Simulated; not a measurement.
# C6H5ClN2 at 2 levels of theory: results, times and hardware

C6H5ClN2 (SMILES C=Cc1cncnc1Cl) has 14 atoms, and is taken here as neutral and with spin multiplicity 1. A run at the r²SCAN-D4/def2-SVP level (155 basis functions) took 1.9 s, on 4 threads of an Arm Neoverse V2. Every run below took under ten seconds.

Neighbour distances: C–Cl 1.72 Å, C–N 1.32 Å, C–C 1.33 to 1.45 Å, C–H 1.07 to 1.08 Å. Single points, computed with an electronic-structure code. Each run used 4 threads of an Arm Neoverse V2.

| Method | Basis | Energy (hartree) | Wall time | Notes |
| --- | --- | --- | --- | --- |
| r²SCAN-D4 | def2-SVP (155 functions) | −800.70447 | 1.9 s | no search from other starts |
| HF | STO-3G (54 functions) | −789.31851 | 0.22 s |  |

No cost ratio is given, since the runs differ in settings.

The r²SCAN-D4/def2-SVP run was launched with `dft run input.yaml --threads 4 --pin off --max-ram 7830MiB --events-out events.jsonl --progress --plain --runs-dir runs`.

Times are wall-clock times, each measured once on a host shared with other jobs, which makes it rough. The times of the program are those of a development build of December 2026. Unless noted, its times include a search for a lower state from other starts. Results belong to these settings; their convergence is not shown here.
